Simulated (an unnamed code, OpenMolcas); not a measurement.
# CH4F2OSi: results and run times by method

CH4F2OSi (SMILES C[Si](O)(F)F) has 9 atoms, and is taken here as neutral and with spin multiplicity 3, which need not be its ground state. A run at the CCSD(T)/cc-pVDZ level (94 basis functions) took 4.0 min in the unnamed code, on 1 thread of an Arm Neoverse V1.

Neighbour distances include: Si–F 1.59 Å, Si–O 1.62 Å, Si–C 1.83 Å, O–H 0.96 Å. Single points, run with the unnamed code. Settings: cc-pVDZ (94 functions); unrestricted. Each one ran with 1 thread of an Arm Neoverse V1.

| Method | Energy (hartree) | Correlation energy (hartree) | Wall time | Notes |
| --- | --- | --- | --- | --- |
| BLYP | −604.72642 | – | 41 s |  |
| PBE | −604.31118 | – | 42 s |  |
| r²SCAN | −604.62039 | – | 53 s |  |
| HF | −602.77012 | – | 39 s |  |
| B3LYP | −604.79935 | – | 26 s |  |
| PBE0 | −604.34332 | – | 27 s |  |
| ωB97X | −604.68913 | – | 4.2 min |  |
| B2PLYP | −604.39754 | – | 61 s | 9 frozen orbitals |
| MP2 | −603.52673 | −0.75660 | 26 s | 9 frozen orbitals |
| CCSD(T) | −603.58019 | −0.81007 | 4.0 min | 9 frozen orbitals |

No ratio to PBE is drawn for the higher levels, because of different settings or searches for a lower state. MP2 gives 93 % of the correlation energy of CCSD(T).

The geometry is the same as above. Single points, run with OpenMolcas 26.06. Settings: cc-pVDZ (94 functions); unrestricted. Each one ran with 1 thread of an Intel Xeon Platinum 8375C (Ice Lake).

| Method | Energy (hartree) | Dipole (D) |
| --- | --- | --- |
| PBE | −604.30982 | 11.17 |
| r²SCAN | −604.62040 | 3.35 |
| HF | −602.77012 | 4.75 |
| PBE0 | −604.34332 | 3.37 |

The CCSD(T) run was launched with `dft run molecule.yaml --threads 1 --pin off --max-ram 3480MiB --events-out events.jsonl --progress --plain --runs-dir runs`.

Each time is the wall time of a single run on a shared host, where other jobs can slow it. The times of the unnamed code are those of a development build of December 2026. Unless noted, its times include a search for a lower state from other starts. The results hold for the settings shown, and need not be converged.
